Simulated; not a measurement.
# How long does r²SCAN take for Li3Au9?

The system is a slab of composition Li3Au9. A run at the r²SCAN level (12 atoms, 9×9×1 k mesh) took 28 s, on 4 threads of an Arm Neoverse V2.

Cell: 12 atoms, edges of 4.061, 4.061 and 25.152 Å, angles of 90°. Single points with forces and stress, run with an electronic-structure code. Settings: a 9×9×1 k mesh; no spin polarisation. Each one ran with 4 threads of an Arm Neoverse V2.

| Method | Basis | Gap (eV) | Largest force (eV/Å) | Wall time |
| --- | --- | --- | --- | --- |
| PBE | PAW, 420 eV | none | 0.202 | 33 s |
| r²SCAN | PAW, 500 eV | none | 0.291 | 28 s |

No ratio is drawn from the two times, since the runs differ in settings.

The r²SCAN run was launched with `dft run input.yaml --threads 4 --pin off --max-ram 10240MiB --backend cpu --events-out ev --progress --plain --runs-dir out`.

Times are wall-clock times, each measured once on a host shared with other jobs, which makes it rough. The program was a development build of December 2026, and later builds may differ in speed. The results hold for the settings shown, and need not be converged.
